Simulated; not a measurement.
# The cost of calculations on C8H18N2O4Zr

C8H18N2O4Zr has 33 atoms, and is taken here with a charge of +1 and with spin multiplicity 2. A run at the PBE0-D4/def2-TZVP level (582 basis functions) took 6.5 s, on one NVIDIA H100 GPU and 2 threads of an AMD EPYC 7R13 (Zen 3). Every run below took under ten seconds.

Neighbour distances include: Zr–O 2.22 to 2.33 Å, Zr–N 2.03 to 2.05 Å, Zr–C 2.63 to 3.03 Å, C–O 1.27 to 1.30 Å. Single points, run with an electronic-structure code. Settings: def2-TZVP (582 functions); unrestricted; no search from other starts; density fitting; core potential. Hardware for each run: one NVIDIA H100 GPU and 2 threads of an AMD EPYC 7R13 (Zen 3).

| Method | Energy (hartree) | Wall time | Notes |
| --- | --- | --- | --- |
| LDA | −767.35450 | 3.6 s | started from an earlier run |
| PBE-D4 | −772.59781 | 3.9 s | started from an earlier run |
| PBE0-D4 | −772.58883 | 6.5 s |  |

No ratio to PBE-D4 is drawn for PBE0-D4, since the runs differ in settings.

The PBE0-D4 run was launched with `dft run in.yaml --threads 2 --pin off --events-out ev --progress --plain --max-ram 22528MiB --backend cuda --devices 0, --max-vram 18GiB`.

Each time is the wall time of a single run on a host shared with other jobs, which makes it rough. Other jobs may have used the GPU too. The times of the program are those of a development build of December 2026. Results belong to these settings; their convergence is not shown here.
